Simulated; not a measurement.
# What r²SCAN and CCSD(T) cost for C2H2P2

C2H2P2 (SMILES P#CC=P) has 6 atoms, and is taken here as neutral and with spin multiplicity 1. A run at the CCSD(T)/def2-TZVP level (148 basis functions) finished in 24 s, on 1 thread of an Arm Neoverse V2. Every run below took under a minute.

Neighbour distances: C–P 1.57 to 1.70 Å, C–C 1.37 Å, P–H 1.41 Å, C–H 1.09 Å. Single points, computed with an electronic-structure code. Hardware for each run: 1 thread of an Arm Neoverse V2.

| Method | Basis | Energy (hartree) | Wall time | Notes |
| --- | --- | --- | --- | --- |
| r²SCAN-D4 | def2-SVP (74 functions) | −759.67505 | 1.7 s | no search from other starts |
| HF | STO-3G (30 functions) | −749.66150 | 0.14 s |  |

No cost ratio is given, since the runs differ in settings.

Another geometry was used too. Neighbour distances: C–P 1.58 to 1.72 Å, C–C 1.40 Å, P–H 1.45 Å, C–H 1.11 Å. Single point, run with an electronic-structure code. Settings: def2-TZVP (148 functions). CCSD(T) (12 frozen orbitals) took 24 s on 1 thread of an Arm Neoverse V2. Result: energy −758.99444 hartree, correlation energy −0.66203 hartree.

The CCSD(T)/def2-TZVP run was launched with `dft run input.yaml --threads 1 --pin off --max-ram 2610MiB --events-out events.jsonl --progress --plain --runs-dir runs`.

Times are wall-clock times, each measured once on a host shared with other jobs, which makes it rough. The times of the program are those of a development build of December 2026. Unless noted, its times include a search for a lower state from other starts. The results hold for the settings shown, and need not be converged.
